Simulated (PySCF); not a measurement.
# What OPBE and PBE0 cost for C7H12

C7H12 (SMILES CC=CC=CCC) has 19 atoms, and is taken here as neutral and with spin multiplicity 1. A TDDFT calculation at the PBE0/def2-SVPD level (236 basis functions) needed 44 s in PySCF, on 1 thread of an Intel Xeon Platinum 8488C (Sapphire Rapids). Every run below took under a minute.

Neighbour distances: C–C 1.33 to 1.53 Å, C–H 1.08 to 1.09 Å. TDDFT calculations with polarisability, computed with PySCF 2.14.0 (with in-house routines). Settings: density fitting. Each run used 1 thread of an Intel Xeon Platinum 8488C (Sapphire Rapids).

| Method | Basis | Lowest singlet excitation (eV) | HOMO–LUMO gap (eV) | Wall time | Notes |
| --- | --- | --- | --- | --- | --- |
| OPBE | 6-31G* (122 functions) | 5.32 | 3.99 | 14 s | 1 singlet and 2 triplets; continuum solvent, dimethylsulfoxide |
| PBE0 | def2-SVPD (236 functions) | 5.57 | 5.75 | 44 s | 6 singlets and 2 triplets |

No cost ratio is given, since the runs differ in settings.

Times are wall-clock times, each measured once on a host shared with other jobs, which makes it rough. The results hold for the settings shown, and need not be converged.
